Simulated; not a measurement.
# BeH3: results and run times by method

BeH3 has 4 atoms, and is taken here as neutral and with spin multiplicity 2. A run at the full CI/6-31++G** level (37 basis functions) needed 24 s, on 1 thread of an Arm Neoverse V2. Every run below took under a minute.

Neighbour distances: Be–H 1.43 Å. Single points, run with an electronic-structure code. Settings: 6-31++G** (37 functions). Each one ran with 1 thread of an Arm Neoverse V2.

| Method | Energy (hartree) | Wall time | Notes |
| --- | --- | --- | --- |
| PBE | −16.35191 | 2.1 s | unrestricted |
| revPBE | −16.39556 | 2.2 s | unrestricted |
| r²SCAN | −16.37882 | 3.8 s | unrestricted |
| HF | −16.22455 | 0.18 s | unrestricted |
| B3LYP | −16.40970 | 2.5 s | unrestricted |
| HSE06 | −16.35360 | 2.6 s | unrestricted |
| ωB97M-V | −16.35806 | 9.0 s | unrestricted |
| B2PLYP | −16.35671 | 3.5 s | 1 frozen orbital; unrestricted |
| full CI | −16.30253 | 24 s | 1 frozen orbital; restricted open-shell |

No ratio to PBE is drawn for the higher levels, because of different settings or searches for a lower state.

The full CI run was launched with `dft run in.yaml --threads 1 --pin off --events-out ev --progress --plain --max-ram 2393MiB`.

Each time is the wall time of a single run on a host shared with other jobs, which makes it rough. The times of the program are those of a development build of December 2026. Unless noted, its times include a search for a lower state from other starts. The results hold for the settings shown, and need not be converged.
